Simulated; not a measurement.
# CH6CuSbSi at 3 levels of theory: results, times and hardware

CH6CuSbSi has 10 atoms, and is taken here as neutral and with spin multiplicity 1. A run at the CCSD(T)/def2-SVP level (119 basis functions) took 57 s, on 2 threads of an Intel Xeon at 2.5 GHz (Skylake/Cascade Lake).

Neighbour distances include: Cu–Sb 2.66 Å, Si–Sb 2.72 Å, Cu–Si 2.50 Å, Cu–C 1.96 Å. Single points, run with an electronic-structure code. Settings: core potential. Hardware for each run: 2 threads of an Intel Xeon at 2.5 GHz (Skylake/Cascade Lake).
- PBE0 (def2-TZVPD, 238 functions; also forces): 28 s; energy −2211.58872 hartree, HOMO–LUMO gap 3.81 eV, dipole 1.32 D
- MP2 (def2-TZVPP, 271 functions; 15 frozen orbitals): 37 s; energy −2210.03427 hartree, correlation energy −1.56834 hartree
- CCSD(T) (def2-SVP, 119 functions; 15 frozen orbitals): 57 s; energy −2208.90584 hartree, correlation energy −0.82601 hartree

No ratio to PBE0/def2-TZVPD is drawn for MP2/def2-TZVPP or CCSD(T)/def2-SVP, since the runs differ in settings.

The CCSD(T)/def2-SVP run was launched with `dft run input.yaml --threads 2 --pin off --max-ram 4350MiB --events-out events.jsonl --progress --plain --runs-dir runs`.

Each time is the wall time of a single run on a host shared with other jobs, which makes it rough. The times of the program are those of a development build of December 2026. Unless noted, its times include a search for a lower state from other starts. Results belong to these settings; their convergence is not shown here.
